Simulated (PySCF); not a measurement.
# Timings for C4H5: BLYP, B3LYP and more

C4H5 (SMILES [C]#CCC) has 9 atoms, and is taken here as neutral and with spin multiplicity 2. A run at the B3LYP-D3(BJ)/def2-TZVP level (154 basis functions) took 15 s in PySCF, on 1 thread of an Arm Neoverse N1. Every run below took under a minute.

Neighbour distances: C–C 1.22 to 1.53 Å, C–H 1.10 Å. Single points, run with PySCF 2.14.0 (with in-house routines). Settings: def2-TZVP (154 functions); unrestricted; density fitting. Hardware for each run: 1 thread of an Arm Neoverse N1.

| Method | Energy (hartree) | Dipole (D) | Wall time |
| --- | --- | --- | --- |
| BLYP-D3(BJ) | −155.24269 | 2.22 | 57 s |
| BP86-D3(BJ) | −155.30469 | 1.88 | 24 s |
| M06-L | −155.27170 | 4.53 | 48 s |
| B3LYP-D3(BJ) | −155.31084 | 4.56 | 15 s |
| CAM-B3LYP-D3(BJ) | −155.20594 | 4.54 | 16 s |
| PBE0-D3(BJ) | −155.09900 | 4.57 | 15 s |

With matching settings and hardware, PBE0-D3(BJ) took about 0.26 times as long as BLYP-D3(BJ). A ratio under one can come from fewer iterations or a quieter host. No ratio to BLYP-D3(BJ) is drawn for M06-L, since the runs differ in settings.

Each time is the wall time of a single run on a host shared with other jobs, which makes it rough. Results belong to these settings; their convergence is not shown here.
